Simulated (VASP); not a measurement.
LiY3: results and run times by method

The system is a crystal of composition LiY3. A relaxation of cell and atoms at the r²SCAN level (4 atoms, 5×5×5 k mesh) finished in 13 min in VASP, with 1 MPI rank on an AMD EPYC (Zen 5).

Starting cell: 4 atoms, space group Pm-3m, edges of 4.910 Å, angles of 90°, 29.59 Å³ per atom. Relaxations of cell and atoms, computed with VASP 6.6.1. Settings: a 5×5×5 k mesh; no spin polarisation. Hardware for each run: 1 MPI rank on an AMD EPYC (Zen 5).

Method      Basis                      Relaxed volume (Å³/atom)  Gap (eV)  Wall time
PBE-D3(BJ)  PAW (Li_sv, Y_sv), 750 eV  28.32                     none      89 s
r²SCAN      PAW (Li_sv, Y_sv), 830 eV  30.49                     none      13 min

No ratio is drawn from the two times, since the runs differ in settings. The time of r²SCAN includes a first relaxation with PBE, which took 95 s.

Each step of the r²SCAN run was launched with:
    mpirun -np 1 vasp_std > vasp.out

Times are wall-clock times, each measured once on a host shared with other jobs, which makes it rough. The results hold for the settings shown, and need not be converged.
